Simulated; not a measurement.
# The cost of calculations on SiSbH3Cl

SiSbH3Cl (SMILES [SiH3][Sb][Cl]) has 6 atoms, and is taken here as neutral and with spin multiplicity 2. A run at the CCSD(T)/def2-TZVPP level (176 basis functions) took 2.5 min, on 4 threads of an Arm Neoverse V1. Every run below took under five minutes.

Neighbour distances: Sb–Cl 2.36 Å, Si–Sb 2.58 Å, Si–H 1.49 Å. Single points, run with an electronic-structure code. Settings: unrestricted; core potential. Hardware for each run: 4 threads of an Arm Neoverse V1.

| Method | Basis | Energy (hartree) | Correlation energy (hartree) | Dipole (D) | Wall time | Notes |
| --- | --- | --- | --- | --- | --- | --- |
| LDA | def2-TZVPP (176 functions) | −988.75564 | – | – | 1.1 s |  |
| BLYP-D4 | def2-TZVPP (176 functions) | −991.75323 | – | – | 2.2 s |  |
| B97M-V | def2-TZVPP (176 functions) | −991.60164 | – | – | 11 s |  |
| r²SCAN-D4 | def2-TZVPP (176 functions) | −991.83714 | – | 2.07 | 6.0 s | also forces |
| HSE06-D4 | def2-TZVPP (176 functions) | −991.51919 | – | – | 3.8 s |  |
| LC-ωPBE | def2-TZVPP (176 functions) | −991.61011 | – | – | 3.3 s |  |
| PBE0-D4 | def2-TZVPP (176 functions) | −991.53555 | – | – | 3.2 s |  |
| PBE-QIDH | def2-TZVPP (176 functions) | −991.15804 | – | – | 4.7 s | 14 frozen orbitals |
| MP2 | def2-QZVPP (312 functions) | −990.43462 | −0.90599 | – | 12 s | 14 frozen orbitals |
| RPA@PBE | def2-TZVPP (176 functions) | −990.47601 | −1.02111 | – | 4.1 s | 14 frozen orbitals |
| CCSD(T) | def2-TZVPP (176 functions) | −990.19794 | −0.69364 | – | 2.5 min | 14 frozen orbitals |

No ratio to LDA/def2-TZVPP is drawn for the higher levels, because of different settings or searches for a lower state.

The CCSD(T)/def2-TZVPP run was launched with `dft run in.yaml --threads 4 --pin off --events-out ev --progress --plain --max-ram 10444MiB`.

Times are wall-clock times, each measured once on a shared host, where other jobs can slow it. The program was a development build of December 2026, and later builds may differ in speed. Unless noted, its times include a search for a lower state from other starts. The results hold for the settings shown, and need not be converged.
